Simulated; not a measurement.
# CH3AlClMg at 3 levels of theory: results, times and hardware

CH3AlClMg (SMILES [Cl][Mg-]1[CH2][AlH]1) has 7 atoms, and is taken here with a charge of −1 and with spin multiplicity 1. A run at the CCSD(T)/def2-SVPD level (116 basis functions) finished in 9.0 s, on 2 threads of an Arm Neoverse V2. Every run below took under ten seconds.

Neighbour distances include: Mg–Cl 2.32 Å, Mg–Al 2.60 Å, Al–C 1.94 Å, Mg–C 2.21 Å. Single points, run with an electronic-structure code. Each run used 2 threads of an Arm Neoverse V2.

| Method | Basis | Energy (hartree) | Correlation energy (hartree) | Wall time | Notes |
| --- | --- | --- | --- | --- | --- |
| MP2 | def2-TZVPPD (222 functions) | −941.39806 | −0.66491 | 4.5 s | 12 frozen orbitals |
| CCSD(T) | def2-SVPD (116 functions) | −940.86774 | −0.48014 | 9.0 s | 12 frozen orbitals |

No ratio is drawn from the two times, since the runs differ in settings.

Another geometry was used too. Neighbour distances include: Mg–Cl 2.33 Å, Mg–Al 2.56 Å, Al–C 1.94 Å, Mg–C 2.30 Å. Single point, run with an electronic-structure code. Settings: def2-SVPD (116 functions); no search from other starts. r²SCAN-D4 took 2.2 s on 2 threads of an Arm Neoverse V2. Result: energy −942.25738 hartree.

The CCSD(T)/def2-SVPD run was launched with `dft run input.yaml --threads 2 --pin off --max-ram 4350MiB --events-out events.jsonl --progress --plain --runs-dir runs`.

Times are wall-clock times, each measured once on a host shared with other jobs, which makes it rough. The times of the program are those of a development build of December 2026. Unless noted, its times include a search for a lower state from other starts. Results belong to these settings; their convergence is not shown here.
